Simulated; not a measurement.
# Timings for C5H9NSi2: HF and r²SCAN

C5H9NSi2 has 17 atoms, and is taken here as neutral and with spin multiplicity 1. A run at the r²SCAN-D4/def2-SVP level (165 basis functions) needed 2.8 s, on 4 threads of an Arm Neoverse V1. Every run below took under ten seconds.

Neighbour distances include: Si–N 1.72 to 1.79 Å, Si–C 1.88 to 2.30 Å, C–N 1.41 Å, C–C 1.20 to 1.49 Å. Single points, computed with an electronic-structure code. Hardware for each run: 4 threads of an Arm Neoverse V1.
- r²SCAN-D4 (def2-SVP, 165 functions; no search from other starts): 2.8 s; energy −829.03241 hartree
- HF (STO-3G, 57 functions): 0.30 s; energy −817.11579 hartree

No cost ratio is given, since the runs differ in settings.

The r²SCAN-D4/def2-SVP run was launched with `dft run input.yaml --threads 4 --pin off --max-ram 7830MiB --events-out events.jsonl --progress --plain --runs-dir runs`.

Times are wall-clock times, each measured once on a shared host, where other jobs can slow it. The program was a development build of December 2026, and later builds may differ in speed. Unless noted, its times include a search for a lower state from other starts. The results hold for the settings shown, and need not be converged.
